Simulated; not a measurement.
# Timings for CH3F3SZr: MP2 and CCSD(T)

CH3F3SZr has 9 atoms, and is taken here as neutral and with spin multiplicity 3, which need not be its ground state. A run at the CCSD(T)/def2-SVP level (120 basis functions) finished in 3.2 min, on 2 threads of an Arm Neoverse V1. Every run below took under five minutes.

Neighbour distances: Zr–S 2.46 Å, Zr–F 1.90 Å, Zr–C 2.85 Å, C–H 1.09 Å. Single points, run with an electronic-structure code. Settings: unrestricted; core potential. Each run used 2 threads of an Arm Neoverse V1.

| Method | Basis | Energy (hartree) | Correlation energy (hartree) | Wall time | Notes |
| --- | --- | --- | --- | --- | --- |
| MP2 | def2-TZVPP (264 functions) | −783.79723 | −1.39966 | 60 s | 9 frozen orbitals |
| CCSD(T) | def2-SVP (120 functions) | −782.91944 | −1.09780 | 3.2 min | 9 frozen orbitals |

No cost ratio is given, since the runs differ in settings.

The CCSD(T)/def2-SVP run was launched with `dft run input.yaml --threads 2 --pin off --max-ram 5220MiB --events-out events.jsonl --progress --plain --runs-dir runs`.

Each time is the wall time of a single run on a shared host, where other jobs can slow it. The program was a development build of December 2026, and later builds may differ in speed. Unless noted, its times include a search for a lower state from other starts. The results hold for the settings shown, and need not be converged.
